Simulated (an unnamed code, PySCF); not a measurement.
How long does CCSD(T) take for C6H15N?

C6H15N (SMILES CCN(C)C(C)C) has 22 atoms, and is taken here as neutral and with spin multiplicity 1. A run at the CCSD(T)/def2-SVP level (173 basis functions) needed 42 s in the unnamed code, on 2 threads of an Intel Xeon 6975P-C (Granite Rapids).

Neighbour distances: C–N 1.45 to 1.47 Å, C–C 1.52 to 1.54 Å, C–H 1.10 to 1.12 Å. Single points, computed with the unnamed code. Each one ran with 2 threads of an Intel Xeon 6975P-C (Granite Rapids).

Method   Basis                       Energy (hartree)  Correlation energy (hartree)  Wall time  Notes
MP2      def2-TZVPP (427 functions)  −291.76002        −1.28111                      16 s       7 frozen orbitals
CCSD(T)  def2-SVP (173 functions)    −291.33920        −1.17417                      42 s       7 frozen orbitals

No cost ratio is given, since the runs differ in settings.

Another geometry was used too. Neighbour distances: C–N 1.45 to 1.46 Å, C–C 1.53 to 1.54 Å, C–H 1.09 to 1.10 Å. TDDFT calculation with polarisability and fields on a grid, computed with PySCF 2.14.0 (with in-house routines). Settings: def2-SVPD (260 functions); density fitting; PBE0 (6 singlets and 2 triplets). Result: lowest singlet excitation 5.56 eV, HOMO–LUMO gap 6.63 eV.

Another geometry was used too. Neighbour distances: C–N 1.44 to 1.46 Å, C–C 1.53 to 1.54 Å, C–H 1.09 to 1.10 Å. Single point, run with the unnamed code. Settings: def2-SVP (173 functions); no search from other starts. r²SCAN-D4 took 2.2 s on 2 threads of an Intel Xeon 6975P-C (Granite Rapids). Result: energy −292.00919 hartree.

The CCSD(T)/def2-SVP run was launched with:
    dft run input.yaml --threads 2 --pin off --max-ram 5220MiB --events-out events.jsonl --progress --plain --runs-dir runs

Each time is the wall time of a single run on a host shared with other jobs, which makes it rough. The unnamed code was a development build of December 2026, and later builds may differ in speed. Unless noted, its times include a search for a lower state from other starts. The results hold for the settings shown, and need not be converged.
